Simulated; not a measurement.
# C3H3LiMg: results and run times by method

C3H3LiMg has 8 atoms, and is taken here as neutral and with spin multiplicity 1. A run at the CCSD(T)/def2-TZVP level (157 basis functions) needed 42 s, on 2 threads of an Arm Neoverse V1. Every run below took under a minute.

Neighbour distances include: Mg–C 2.43 Å, Li–Mg 2.76 Å, C–C 1.24 to 1.46 Å, Li–C 1.96 Å. Single points, run with an electronic-structure code. Each one ran with 2 threads of an Arm Neoverse V1.
- PBE0 (def2-TZVPD, 190 functions; also forces): 5.4 s; energy −323.43295 hartree, HOMO–LUMO gap 2.86 eV, dipole 3.17 D
- CCSD(T) (def2-TZVP, 157 functions; 4 frozen orbitals): 42 s; energy −323.16400 hartree, correlation energy −0.76901 hartree

No ratio is drawn from the two times, since the runs differ in settings.

The CCSD(T)/def2-TZVP run was launched with `dft run input.yaml --threads 2 --pin off --max-ram 4350MiB --events-out events.jsonl --progress --plain --runs-dir runs`.

Times are wall-clock times, each measured once on a host shared with other jobs, which makes it rough. The times of the program are those of a development build of December 2026. Unless noted, its times include a search for a lower state from other starts. Results belong to these settings; their convergence is not shown here.
